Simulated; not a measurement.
# How long does r²SCAN take for RbCuF3?

The system is a crystal of composition RbCuF3. A relaxation of cell and atoms at the r²SCAN level (5 atoms, 10×10×10 k mesh) needed 2.3 min, on 1 thread of an Arm Neoverse V1. Every run below took under five minutes.

Starting cell: 5 atoms, space group Pm-3m, edges of 4.070 Å, angles of 90°, 13.48 Å³ per atom. Relaxations of cell and atoms, run with an electronic-structure code. Settings: a 10×10×10 k mesh.

| Method | Basis | Relaxed volume (Å³/atom) | Gap (eV) | Net moment (μB) | Wall time | Hardware | Notes |
| --- | --- | --- | --- | --- | --- | --- | --- |
| PBE | PAW, 420 eV | 14.22 | none | – | 49 s | 1 thread, AMD EPYC 7B13 (Zen 3) | no spin polarisation; also fields on a grid |
| r²SCAN | PAW, 500 eV | 13.51 | none | 1.00 | 2.3 min | 1 thread, Arm Neoverse V1 | spin-polarised; also populations |

No ratio is drawn from the two times, since the runs differ in hardware and settings.

The r²SCAN run was launched with `dft run input.yaml --threads 1 --pin off --max-ram 2560MiB --backend cpu --events-out ev --progress --plain --runs-dir out`.

Times are wall-clock times, each measured once on a host shared with other jobs, which makes it rough. The times of the program are those of a development build of December 2026. With spin, its times can include a search for a lower state. Some runs may not have reached the lowest state. The results hold for the settings shown, and need not be converged.
